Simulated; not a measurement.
# How long does r²SCAN take for CH3FSiZn?

CH3FSiZn has 7 atoms, and is taken here as neutral and with spin multiplicity 1. A run at the r²SCAN-D4/def2-SVP level (92 basis functions) needed 0.54 s, on 2 threads of an AMD EPYC 9B45 (Zen 5). Every run below took under ten seconds.

Neighbour distances: Zn–Si 2.36 Å, Si–C 1.77 Å, C–F 1.42 Å, C–H 1.08 Å. No bond of normal length joins CHFSiZn, H and H, which come within 0.78 Å. Single points, computed with an electronic-structure code. Each run used 2 threads of an AMD EPYC 9B45 (Zen 5).

| Method | Basis | Energy (hartree) | Wall time | Notes |
| --- | --- | --- | --- | --- |
| r²SCAN-D4 | def2-SVP (92 functions) | −2207.93962 | 0.54 s | no search from other starts |
| HF | STO-3G (40 functions) | −2179.87164 | 0.46 s |  |

No ratio is drawn from the two times, since the runs differ in settings.

The r²SCAN-D4/def2-SVP run was launched with `dft run input.yaml --threads 2 --pin off --max-ram 4350MiB --events-out events.jsonl --progress --plain --runs-dir runs`.

Each time is the wall time of a single run on a shared host, where other jobs can slow it. The program was a development build of December 2026, and later builds may differ in speed. Unless noted, its times include a search for a lower state from other starts. Results belong to these settings; their convergence is not shown here.
